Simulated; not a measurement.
# How long does RPA@PBE take for FeSi17H24?

FeSi17H24 has 42 atoms, and is taken here as neutral and with spin multiplicity 1. A run at the RPA@PBE/def2-SVP level (457 basis functions) needed 8.5 s, on one NVIDIA H100 GPU and 2 threads of an AMD EPYC 7R13 (Zen 3), building on an earlier run. Every run below took under a minute.

Neighbour distances: Fe–Si 2.21 to 2.58 Å, Si–Si 2.25 to 2.75 Å, Si–H 1.50 to 1.52 Å. Single points, computed with an electronic-structure code. Settings: no search from other starts. Each run used one NVIDIA H100 GPU and 2 threads of an AMD EPYC 7R13 (Zen 3).

| Method | Basis | Energy (hartree) | Correlation energy (hartree) | HOMO–LUMO gap (eV) | Wall time | Notes |
| --- | --- | --- | --- | --- | --- | --- |
| PBE-D4 | def2-SVP (457 functions) | −6195.32941 | – | 1.24 | 7.5 s | density fitting; started from an earlier run |
| r²SCAN-D4 | def2-TZVP (818 functions) | −6199.43085 | – | 1.46 | 17 s | density fitting; started from an earlier run |
| HF | 6-31G (296 functions) | −6186.87748 | – | 6.96 | 8.0 s |  |
| B3LYP-D4 | 6-31G (296 functions) | −6199.18371 | – | 2.87 | 9.0 s |  |
| PBE0-D4 | def2-SVP (457 functions) | −6195.76079 | – | 3.03 | 7.0 s | density fitting; started from an earlier run |
| MP2 | def2-SVP (457 functions) | −6188.56153 | −2.29913 | – | 23 s | 90 frozen orbitals; started from an earlier run |
| RPA@PBE | def2-SVP (457 functions) | −6189.98193 | −4.05584 | – | 8.5 s | 90 frozen orbitals; started from an earlier run |

No ratio to PBE-D4/def2-SVP is drawn for the higher levels, because of different settings or a start from an earlier run.

The RPA@PBE/def2-SVP run was launched with `dft run in.yaml --threads 2 --pin off --events-out ev --progress --plain --max-ram 32768MiB --backend cuda --devices 0, --max-vram 18GiB`.

Each time is the wall time of a single run on a shared host, where other jobs can slow it. Other jobs may have used the GPU too. The times of the program are those of a development build of December 2026. The results hold for the settings shown, and need not be converged.
